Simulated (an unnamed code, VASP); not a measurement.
# What r²SCAN cost for IrO2

The system is a crystal of composition IrO2. A relaxation of cell and atoms at the r²SCAN level (12 atoms, 4×4×4 k mesh) took 2.7 min in the unnamed code, on 2 threads of an Arm Neoverse V2.

Starting cell: 12 atoms, space group I4/mmm, edges of 7.352 Å, angles of 98.4°, 98.4° and 135°, 21.62 Å³ per atom. Relaxation of cell and atoms, computed with the unnamed code. Settings: plane waves to 500 eV with PAW; a 4×4×4 k mesh; no spin polarisation. r²SCAN took 2.7 min on 2 threads of an Arm Neoverse V2. Result: relaxed volume 28.11 Å³/atom, no gap.

Another cell: 12 atoms, space group I4/mmm, edges of 8.148 Å, angles of 96.9°, 96.9° and 139.5°, 27.46 Å³ per atom. Single point with forces and stress, computed with VASP 6.6.1. Settings: plane waves to 600 eV with PAW (Ir, O); a 4×4×4 k mesh; no spin polarisation; LDA. Result: no gap, pressure 1.3 GPa, largest force 0.067 eV/Å.

A busy host probably lengthened the run of LDA.

The r²SCAN run was launched with `dft run input.yaml --threads 2 --pin off --max-ram 5120MiB --backend cpu --events-out ev --progress --plain --runs-dir out`.

Each time is the wall time of a single run on a host shared with other jobs, which makes it rough. The times of the unnamed code are those of a development build of December 2026. The results hold for the settings shown, and need not be converged.
